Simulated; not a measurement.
# What PBE and r²SCAN cost for NaPd3

The system is a crystal of composition NaPd3. A relaxation of cell and atoms at the r²SCAN level (8 atoms, 8×8×8 k mesh) finished in 81 s, on 1 thread of a virtual AMD Turin (Zen 5). Every run below took under five minutes.

Starting cell: 8 atoms, space group Pm-3n, edges of 5.042 Å, angles of 90°, 16.02 Å³ per atom. Relaxations of cell and atoms, computed with an electronic-structure code. Settings: no spin polarisation.

| Method | Basis | k mesh | Relaxed volume (Å³/atom) | Gap (eV) | Wall time | Hardware |
| --- | --- | --- | --- | --- | --- | --- |
| PBE | PAW, 420 eV | 4×4×4 | 16.95 | none | 13 s | 1 thread, Intel Xeon 6975P-C (Granite Rapids) |
| r²SCAN | PAW, 500 eV | 8×8×8 | 16.27 | none | 81 s | 1 thread, virtual AMD Turin (Zen 5) |

No ratio is drawn from the two times, since the runs differ in hardware and settings.

The r²SCAN run was launched with `dft run input.yaml --threads 1 --pin off --max-ram 3072MiB --backend cpu --events-out ev --progress --plain --runs-dir out`.

Times are wall-clock times, each measured once on a host shared with other jobs, which makes it rough. The program was a development build of December 2026, and later builds may differ in speed. Results belong to these settings; their convergence is not shown here.
